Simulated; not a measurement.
# The cost of calculations on SnGeH6

SnGeH6 has 8 atoms, and is taken here with a charge of +1 and with spin multiplicity 2. A run at the HSE06-D4/def2-TZVP level (134 basis functions) finished in 10 s, on 2 threads of an Intel Xeon at 2.5 GHz, building on an earlier run. Every run below took under a minute.

Neighbour distances: Sn–Ge 2.59 Å, Sn–H 1.71 Å, Ge–H 1.53 Å. Single points, computed with an electronic-structure code. Settings: def2-TZVP (134 functions); unrestricted; no search from other starts; core potential; started from an earlier run. Hardware for each run: 2 threads of an Intel Xeon at 2.5 GHz.
- PBE-D4: 5.5 s; energy −2294.19488 hartree
- B97M-V: 20 s; energy −2294.13915 hartree
- r²SCAN-D4: 12 s; energy −2294.59247 hartree
- BHLYP-D4: 11 s; energy −2294.43264 hartree
- HSE06-D4: 10 s; energy −2294.26091 hartree
- PBE0-D4: 9.1 s; energy −2294.26312 hartree

No ratio to PBE-D4 is drawn for the higher levels, because of a start from an earlier run.

The HSE06-D4 run was launched with `dft run in.yaml --threads 2 --pin off --events-out ev --progress --plain --max-ram 4352MiB`.

Each time is the wall time of a single run on a host shared with other jobs, which makes it rough. The program was a development build of December 2026, and later builds may differ in speed. The results hold for the settings shown, and need not be converged.
